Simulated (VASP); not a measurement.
# The cost of calculations on PtAu2Se4

The system is a crystal of composition PtAu2Se4. A run at the r²SCAN level (7 atoms, 6×6×8 k mesh) finished in 20 min in VASP, with 1 MPI rank on an AMD EPYC (Zen 5).

Cell: 7 atoms, space group Cmmm, edges of 6.772, 6.772 and 3.784 Å, angles of 90°, 90° and 108.5°, 23.51 Å³ per atom. Single points with forces and stress, run with VASP 6.6.1. Settings: a 6×6×8 k mesh; no spin polarisation. Each run used 1 MPI rank on an AMD EPYC (Zen 5).
- PBE (plane waves to 500 eV with PAW (Au, Pt, Se); also fields on a grid): 4.4 min; no gap, pressure −0.1 GPa, largest force 0.001 eV/Å
- r²SCAN (plane waves to 550 eV with PAW (Au, Pt, Se)): 20 min; no gap, pressure −2.2 GPa, largest force 0.067 eV/Å

No ratio is drawn from the two times, since the runs differ in settings. The time of r²SCAN includes a first step with PBE, which took 5.2 min.

Each step of the r²SCAN run was launched with `mpirun -np 1 vasp_std > vasp.out`.

Each time is the wall time of a single run on a host shared with other jobs, which makes it rough. Results belong to these settings; their convergence is not shown here.
